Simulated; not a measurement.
# Zn15H2O16: results and run times by method

The system is a supercell of composition Zn15H2O16. A run at the HSE06 level (33 atoms, 1×1×1 shifted k mesh) needed 31 s, on 8 threads of an Arm Neoverse V2, building on an earlier run. Every run below took under a minute.

Cell: 33 atoms, edges of 6.560, 6.560 and 10.588 Å, angles of 90°, 90° and 120°, 11.96 Å³ per atom. Single points with forces, run with an electronic-structure code. Settings: a 1×1×1 shifted k mesh; no spin polarisation. Each run used 8 threads of an Arm Neoverse V2.
- PBE (plane waves to 550 eV with PAW (an earlier set)): 4.7 s; gap 3.23 eV, largest force 0.032 eV/Å
- r²SCAN (plane waves to 500 eV with PAW (an earlier set)): 5.6 s; gap 3.67 eV, largest force 0.415 eV/Å
- HSE06 (plane waves to 420 eV with PAW (an earlier set); started from an earlier run; also populations and analysis of states): 31 s; gap 4.99 eV, largest force 0.621 eV/Å

No ratio to PBE is drawn for r²SCAN or HSE06, since the runs differ in settings. At one k point in this cell, the results of HSE06 may be off.

The HSE06 run was launched with `dft run input.yaml --threads 8 --pin off --max-ram 19783MiB --backend cpu --events-out ev --progress --plain --runs-dir out`.

Each time is the wall time of a single run on a shared host, where other jobs can slow it. The times of the program are those of a development build of December 2026. Gaps lie between the cell's highest filled and lowest empty level on the k mesh. The 1×1×1 mesh is coarse, and a denser one would cost more. The results hold for the settings shown, and need not be converged.
